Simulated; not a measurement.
CH7GeNSi at 4 levels of theory: results, times and hardware

CH7GeNSi (SMILES [CH3][Ge-]=[NH+][SiH3]) has 11 atoms, and is taken here as neutral and with spin multiplicity 1. A run at the CCSD(T)/def2-SVP level (113 basis functions) took 13 s, on 2 threads of an Arm Neoverse V1. Every run below took under a minute.

Neighbour distances include: Ge–N 1.86 Å, Ge–C 2.01 Å, Si–N 1.75 Å, Si–H 1.49 Å. Single points, run with an electronic-structure code. Each run used 2 threads of an Arm Neoverse V1.

Method   Basis                       Energy (hartree)  Correlation energy (hartree)  HOMO–LUMO gap (eV)  Dipole (D)  Wall time  Notes
PBE0     def2-TZVPD (234 functions)  −2463.13029       –                             4.66                0.18        11 s       also forces
MP2      def2-TZVPP (250 functions)  −2461.52236       −0.75645                      –                   –           7.2 s      16 frozen orbitals
CCSD(T)  def2-SVP (113 functions)    −2460.98230       −0.69755                      –                   –           13 s       16 frozen orbitals

No ratio to PBE0/def2-TZVPD is drawn for MP2/def2-TZVPP or CCSD(T)/def2-SVP, since the runs differ in settings.

Another geometry was used too. Neighbour distances include: Ge–N 1.84 Å, Ge–C 2.03 Å, Si–N 1.74 Å, Si–H 1.47 Å. Single point, computed with an electronic-structure code. Settings: def2-SVP (113 functions); no search from other starts. r²SCAN-D4 took 2.3 s on 2 threads of an Arm Neoverse V1. Result: energy −2463.06460 hartree.

The CCSD(T)/def2-SVP run was launched with:
    dft run input.yaml --threads 2 --pin off --max-ram 4350MiB --events-out events.jsonl --progress --plain --runs-dir runs

Each time is the wall time of a single run on a shared host, where other jobs can slow it. The program was a development build of December 2026, and later builds may differ in speed. Unless noted, its times include a search for a lower state from other starts. The results hold for the settings shown, and need not be converged.
